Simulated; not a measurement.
Ga3AlP4: results and run times by method

The system is a periodic cell of composition Ga3AlP4. A relaxation of cell and atoms at the r²SCAN level (16 atoms, 4×4×4 k mesh) needed 69 s, on 8 threads of an Intel Xeon 6975P-C (Granite Rapids). Every run below took under five minutes.

Starting cell: 16 atoms, space group P1, edges of 6.680, 6.680 and 7.713 Å, angles of 90°, 106.8° and 99.6°, 20.28 Å³ per atom. Relaxations of cell and atoms, computed with an electronic-structure code. Settings: a 4×4×4 k mesh; no spin polarisation.

Method  Basis                         Relaxed volume (Å³/atom)  Gap (eV)  Wall time  Hardware                                        Notes
LDA     PAW (an earlier set), 420 eV  19.71                     1.42      91 s       8 threads, Arm Neoverse V1
PBE     PAW (an earlier set), 420 eV  20.88                     1.69      1.7 min    8 threads, Arm Neoverse V1
r²SCAN  PAW (an earlier set), 500 eV  20.34                     1.91      69 s       8 threads, Intel Xeon 6975P-C (Granite Rapids)  also fields on a grid

No ratio to PBE is drawn for r²SCAN, since the runs differ in hardware and settings.

The r²SCAN run was launched with:
    dft run input.yaml --threads 8 --pin off --max-ram 22528MiB --backend cpu --events-out ev --progress --plain --runs-dir out

Times are wall-clock times, each measured once on a shared host, where other jobs can slow it. The program was a development build of December 2026, and later builds may differ in speed. Gaps are read on the k mesh, which can miss the band edges. Results belong to these settings; their convergence is not shown here.
